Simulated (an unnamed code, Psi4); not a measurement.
Timings for CH6Sn: PBE, CCSD(T) and more

CH6Sn has 8 atoms, and is taken here with a charge of −1 and with spin multiplicity 2. A run at the CCSD(T)/def2-TZVPD level (147 basis functions) finished in 66 s in the unnamed code, on 4 threads of an Arm Neoverse V2, building on an earlier run.

Neighbour distances: Sn–C 2.16 Å, Sn–H 1.72 Å, C–H 1.10 Å. Single points, computed with the unnamed code. Settings: unrestricted; core potential. Hardware for each run: 4 threads of an Arm Neoverse V2.

Method     Basis                       Energy (hartree)  Correlation energy (hartree)  Wall time  Notes
PBE-D4     def2-TZVPD (147 functions)  −255.90206        –                             2.4 s      no search from other starts; started from an earlier run
r²SCAN-D4  def2-TZVPD (147 functions)  −256.01751        –                             8.5 s      no search from other starts; started from an earlier run
PBE0-D4    def2-TZVPD (147 functions)  −255.92082        –                             6.5 s
B2PLYP     def2-mTZVPP (85 functions)  −255.60652        –                             2.9 s      5 frozen orbitals
CCSD(T)    def2-TZVPD (147 functions)  −255.21561        −0.57292                      66 s       5 frozen orbitals; no search from other starts; started from an earlier run

No ratio to PBE-D4/def2-TZVPD is drawn for the higher levels, because of different settings or a start from an earlier run. The highest filled level lies above zero in at least one run, where the extra charge is then held only by the finite basis.

Another geometry was used too. Neighbour distances: Sn–C 2.16 Å, Sn–H 1.71 Å, C–H 1.10 Å. Single point, run with Psi4 1.11. Settings: def2-SVPD (100 functions); unrestricted; density fitting; core potential; density fitting for correlation. MP2 (5 frozen orbitals) result: energy −254.88302 hartree, correlation energy −0.30556 hartree.

The highest filled level lies above zero in at least one run, where the extra charge is then held only by the finite basis.

The CCSD(T)/def2-TZVPD run was launched with:
    dft run in.yaml --threads 4 --pin off --events-out ev --progress --plain --max-ram 3916MiB

Each time is the wall time of a single run on a host shared with other jobs, which makes it rough. The unnamed code was a development build of December 2026, and later builds may differ in speed. Unless noted, its times include a search for a lower state from other starts. The results hold for the settings shown, and need not be converged.
